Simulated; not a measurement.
# SiH3SO at 6 levels of theory: results, times and hardware

SiH3SO has 6 atoms, and is taken here with a charge of −1 and with spin multiplicity 1. A run at the CCSD(T)/def2-TZVPPD level (190 basis functions) needed 38 s, on 2 threads of an Arm Neoverse V1. Every run below took under a minute.

Neighbour distances: Si–S 2.03 Å, Si–O 1.71 Å, O–H 0.96 Å, H–H 0.75 Å. No bond of normal length joins SiHSO and H2, which come within 2.96 Å. Single points, run with an electronic-structure code. Settings: def2-TZVPPD (190 functions). Each one ran with 2 threads of an Arm Neoverse V1.
- PBE-D4: 2.1 s; energy −764.46269 hartree
- r²SCAN-D4: 4.5 s; energy −764.76516 hartree
- B3LYP-D4: 3.3 s; energy −764.90964 hartree
- PBE0-D4: 3.1 s; energy −764.51432 hartree, HOMO–LUMO gap 4.37 eV
- ωB97M-V: 9.0 s; energy −764.78957 hartree
- CCSD(T) (11 frozen orbitals): 38 s; energy −763.81245 hartree, correlation energy −0.62371 hartree

At the same numerical settings on the same kind of machine, r²SCAN-D4 took about 2.2 times as long as PBE-D4, ωB97M-V about 4.4 times and CCSD(T) about 18 times.

The CCSD(T) run was launched with `dft run in.yaml --threads 2 --pin off --events-out ev --progress --plain --max-ram 4352MiB`.

Times are wall-clock times, each measured once on a host shared with other jobs, which makes it rough. The program was a development build of December 2026, and later builds may differ in speed. Unless noted, its times include a search for a lower state from other starts. The results hold for the settings shown, and need not be converged.
